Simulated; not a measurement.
# How long does CCSD(T) take for AlSiNH6?

AlSiNH6 has 9 atoms, and is taken here as neutral and with spin multiplicity 1. A run at the CCSD(T)/def2-TZVPP level (199 basis functions) needed 50 s, on 2 threads of an Arm Neoverse V1. Every run below took under a minute.

Neighbour distances include: Al–Si 2.61 Å, Si–N 1.96 Å, Si–H 1.51 Å, Al–H 1.74 Å. Single points, run with an electronic-structure code. Settings: def2-TZVPP (199 functions). Each one ran with 2 threads of an Arm Neoverse V1.
- PBE-D4: 3.0 s; energy −589.90812 hartree
- r²SCAN-D4: 6.5 s; energy −590.16983 hartree
- B3LYP-D4: 2.8 s; energy −590.32361 hartree
- PBE0-D4: 4.4 s; energy −589.96234 hartree, HOMO–LUMO gap 3.38 eV
- ωB97M-V: 12 s; energy −590.18567 hartree
- CCSD(T) (11 frozen orbitals): 50 s; energy −589.26590 hartree, correlation energy −0.50109 hartree

With matching settings and hardware, r²SCAN-D4 took about 2.2 times as long as PBE-D4, ωB97M-V about 3.9 times and CCSD(T) about 17 times.

The CCSD(T) run was launched with `dft run in.yaml --threads 2 --pin off --events-out ev --progress --plain --max-ram 4352MiB`.

Times are wall-clock times, each measured once on a host shared with other jobs, which makes it rough. The program was a development build of December 2026, and later builds may differ in speed. Unless noted, its times include a search for a lower state from other starts. The results hold for the settings shown, and need not be converged.
